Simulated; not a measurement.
# C2H8GeO2Si at 3 levels of theory: results, times and hardware

C2H8GeO2Si (SMILES CO[SiH2][GeH2][CH]=O) has 14 atoms, and is taken here as neutral and with spin multiplicity 1. A run at the CCSD(T)/def2-SVP level (146 basis functions) needed 2.2 min, on 2 threads of an Intel Xeon at 2.5 GHz (Skylake/Cascade Lake).

Neighbour distances include: Ge–Si 2.41 Å, Ge–C 2.03 Å, Si–O 1.66 Å, C–O 1.21 to 1.42 Å. Single points, run with an electronic-structure code. Each run used 2 threads of an Intel Xeon at 2.5 GHz (Skylake/Cascade Lake).
- MP2 (def2-TZVPP, 326 functions; 18 frozen orbitals): 55 s; energy −2595.70806 hartree, correlation energy −1.17776 hartree
- CCSD(T) (def2-SVP, 146 functions; 18 frozen orbitals): 2.2 min; energy −2594.93268 hartree, correlation energy −1.04829 hartree

No ratio is drawn from the two times, since the runs differ in settings.

Another geometry was used too. Neighbour distances include: Ge–Si 2.33 Å, Ge–C 1.99 Å, Si–O 1.62 Å, C–O 1.21 to 1.40 Å. Single point, run with an electronic-structure code. Settings: def2-SVP (146 functions); no search from other starts. r²SCAN-D4 took 8.4 s on 2 threads of an Intel Xeon at 2.5 GHz (Skylake/Cascade Lake). Result: energy −2597.27281 hartree, HOMO–LUMO gap 3.46 eV.

The CCSD(T)/def2-SVP run was launched with `dft run input.yaml --threads 2 --pin off --max-ram 5220MiB --events-out events.jsonl --progress --plain --runs-dir runs`.

Times are wall-clock times, each measured once on a shared host, where other jobs can slow it. The program was a development build of December 2026, and later builds may differ in speed. Unless noted, its times include a search for a lower state from other starts. The results hold for the settings shown, and need not be converged.
